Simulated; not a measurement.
# How long does ωB97M-V take for SnSi3H9O3F?

SnSi3H9O3F has 17 atoms, and is taken here with a charge of +1 and with spin multiplicity 2. A run at the ωB97M-V/def2-SVPD level (268 basis functions) finished in 3.0 min, on 4 threads of an AMD EPYC 7R13 (Zen 3). Every run below took under five minutes.

Neighbour distances: Sn–F 1.90 Å, Sn–O 1.91 to 1.92 Å, Si–O 1.65 Å, Si–H 1.48 to 1.49 Å. Single point, computed with an electronic-structure code. Settings: def2-SVP (181 functions); unrestricted; core potential. PBE0 took 2.0 min on 4 threads of an AMD EPYC 7R13 (Zen 3). Result: energy −1412.22758 hartree.

Another geometry was used too. Neighbour distances: Sn–F 1.92 Å, Sn–O 1.86 to 1.95 Å, Si–O 1.50 to 1.74 Å, Si–H 1.40 to 1.58 Å. The geometry need not be a minimum. Single point, computed with an electronic-structure code. Settings: def2-SVPD (268 functions); unrestricted; core potential. ωB97M-V took 3.0 min on 4 threads of an AMD EPYC 7R13 (Zen 3). Result: energy −1412.68133 hartree.

The ωB97M-V/def2-SVPD run was launched with `dft run in.yaml --threads 4 --pin off --events-out ev --progress --plain --max-ram 66560MiB --backend cpu`.

Times are wall-clock times, each measured once on a host shared with other jobs, which makes it rough. The times of the program are those of a development build of December 2026. Unless noted, its times include a search for a lower state from other starts. The results hold for the settings shown, and need not be converged.
